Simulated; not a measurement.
# CBClF4O: results and run times by method

CBClF4O (SMILES FB(Cl)OC(F)(F)F) has 8 atoms, and is taken here as neutral and with spin multiplicity 1. A run at the CCSD(T)/def2-TZVPP level (259 basis functions) finished in 3.9 s, on one NVIDIA H100 GPU and 2 threads of an AMD EPYC 7R13 (Zen 3). Every run below took under a minute.

Neighbour distances include: B–Cl 1.74 Å, C–F 1.32 to 1.33 Å, B–F 1.31 Å, C–O 1.36 Å. Single points, run with an electronic-structure code.

| Method | Basis | Energy (hartree) | Correlation energy (hartree) | HOMO–LUMO gap (eV) | Dipole (D) | Wall time | Hardware | Notes |
| --- | --- | --- | --- | --- | --- | --- | --- | --- |
| BLYP-D4 | def2-TZVPP (259 functions) | −998.12158 | – | 6.95 | – | 2.9 s | 2 threads, AMD EPYC 7R13 (Zen 3) |  |
| revPBE-D4 | def2-TZVPP (259 functions) | −997.92134 | – | 7.06 | – | 2.9 s | 2 threads, AMD EPYC 7R13 (Zen 3) |  |
| B97M-V | def2-TZVPP (259 functions) | −997.90284 | – | 8.01 | – | 11 s | 2 threads, AMD EPYC 7R13 (Zen 3) |  |
| r²SCAN-D4 | def2-TZVPP (259 functions) | −997.91650 | – | 7.78 | 0.47 | 7.0 s | 2 threads, AMD EPYC 7R13 (Zen 3) | also forces |
| HSE06-D4 | def2-TZVPP (259 functions) | −997.46567 | – | 8.76 | – | 5.5 s | 2 threads, AMD EPYC 7R13 (Zen 3) |  |
| PBE0-D4 | def2-TZVPP (259 functions) | −997.49567 | – | 9.56 | – | 4.9 s | 2 threads, AMD EPYC 7R13 (Zen 3) |  |
| r²SCAN0-D4 | def2-TZVPP (259 functions) | −997.84250 | – | 10.07 | – | 7.5 s | 2 threads, AMD EPYC 7R13 (Zen 3) |  |
| B2PLYP | def2-TZVPP (259 functions) | −997.73578 | – | – | – | 8.5 s | 2 threads, AMD EPYC 7R13 (Zen 3) | 12 frozen orbitals |
| MP2 | def2-QZVPP (469 functions) | −996.93302 | −1.79666 | – | – | 2.5 s | 1 × NVIDIA H100 + 2 threads, AMD EPYC 7R13 (Zen 3) | 12 frozen orbitals |
| RPA@PBE | def2-TZVPP (259 functions) | −997.47755 | −2.47738 | – | – | 9.0 s | 2 threads, AMD EPYC 7R13 (Zen 3) | 12 frozen orbitals |
| CCSD(T) | def2-TZVPP (259 functions) | −996.82060 | −1.72017 | – | – | 3.9 s | 1 × NVIDIA H100 + 2 threads, AMD EPYC 7R13 (Zen 3) | 12 frozen orbitals |

With matching settings and hardware, PBE0-D4/def2-TZVPP took about 1.7 times as long as BLYP-D4/def2-TZVPP, B2PLYP/def2-TZVPP about 3.0 times and RPA@PBE/def2-TZVPP about 3.2 times. No ratio to BLYP-D4/def2-TZVPP is drawn for r²SCAN-D4/def2-TZVPP, MP2/def2-QZVPP or CCSD(T)/def2-TZVPP, since the runs differ in hardware or settings.

The CCSD(T)/def2-TZVPP run was launched with `dft run in.yaml --threads 2 --pin off --events-out ev --progress --plain --max-ram 20480MiB --backend cuda --devices 0, --max-vram 18GiB`.

Each time is the wall time of a single run on a host shared with other jobs, which makes it rough. Other jobs may have used the GPU too. The program was a development build of December 2026, and later builds may differ in speed. Unless noted, its times include a search for a lower state from other starts. Results belong to these settings; their convergence is not shown here.
